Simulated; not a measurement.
What r²SCAN and CCSD(T) cost for CH6ClNSi3

CH6ClNSi3 (SMILES N#C[SiH2][SiH2][SiH2]Cl) has 12 atoms, and is taken here as neutral and with spin multiplicity 1. A run at the CCSD(T)/def2-SVP level (130 basis functions) took 12 s, on 2 threads of an Intel Xeon Platinum 8375C (Ice Lake).

Neighbour distances include: Si–Cl 2.09 Å, Si–Si 2.36 Å, Si–C 1.87 Å, C–N 1.16 Å. Single points, computed with an electronic-structure code. Each run used 2 threads of an Intel Xeon Platinum 8375C (Ice Lake).

Method   Basis                       Energy (hartree)  Correlation energy (hartree)  Wall time  Notes
MP2      def2-TZVPP (314 functions)  −1423.12946       −0.88799                      11 s       22 frozen orbitals
CCSD(T)  def2-SVP (130 functions)    −1422.46023       −0.79697                      12 s       22 frozen orbitals

No cost ratio is given, since the runs differ in settings.

Another geometry was used too. Neighbour distances include: Si–Cl 2.03 Å, Si–Si 2.32 to 2.33 Å, Si–C 1.87 Å, C–N 1.15 Å. Single point, computed with an electronic-structure code. Settings: def2-SVP (130 functions); no search from other starts. r²SCAN-D4 took 1.9 s on 2 threads of an Intel Xeon Platinum 8375C (Ice Lake). Result: energy −1424.51988 hartree, HOMO–LUMO gap 5.84 eV.

The CCSD(T)/def2-SVP run was launched with:
    dft run input.yaml --threads 2 --pin off --max-ram 5220MiB --events-out events.jsonl --progress --plain --runs-dir runs

Each time is the wall time of a single run on a shared host, where other jobs can slow it. The times of the program are those of a development build of December 2026. Unless noted, its times include a search for a lower state from other starts. Results belong to these settings; their convergence is not shown here.
